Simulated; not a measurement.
# HgPo: results and run times by method

The system is a crystal of composition HgPo. A run at the B3LYP-D3(BJ) level (2 atoms, 5×5×5 k mesh) finished in 34 s, on 2 threads of an Intel Xeon 6975P-C (Granite Rapids). Every run below took under a minute.

Cell: 2 atoms, space group Fm-3m, edges of 4.419 Å, angles of 60°, 30.52 Å³ per atom. Single points with forces and stress, run with an electronic-structure code. Settings: plane waves to 600 eV with PAW; no spin polarisation.

| Method | k mesh | Gap (eV) | Pressure (GPa) | Wall time | Hardware |
| --- | --- | --- | --- | --- | --- |
| PBE | 8×8×8 | none | 1.1 | 0.70 s | 4 threads, AMD EPYC 9R45 (Zen 5) |
| r²SCAN | 8×8×8 | none | −0.1 | 1.4 s | 4 threads, AMD EPYC 9R45 (Zen 5) |
| B3LYP-D3(BJ) | 5×5×5 | none | −1.5 | 34 s | 2 threads, Intel Xeon 6975P-C (Granite Rapids) |

No ratio to PBE is drawn for r²SCAN or B3LYP-D3(BJ), because of different hardware or settings or a very short run.

The B3LYP-D3(BJ) run was launched with `dft run input.yaml --threads 2 --pin off --max-ram 5120MiB --backend cpu --events-out ev --progress --plain --runs-dir out`.

Times are wall-clock times, each measured once on a host shared with other jobs, which makes it rough. The program was a development build of December 2026, and later builds may differ in speed. Results belong to these settings; their convergence is not shown here.
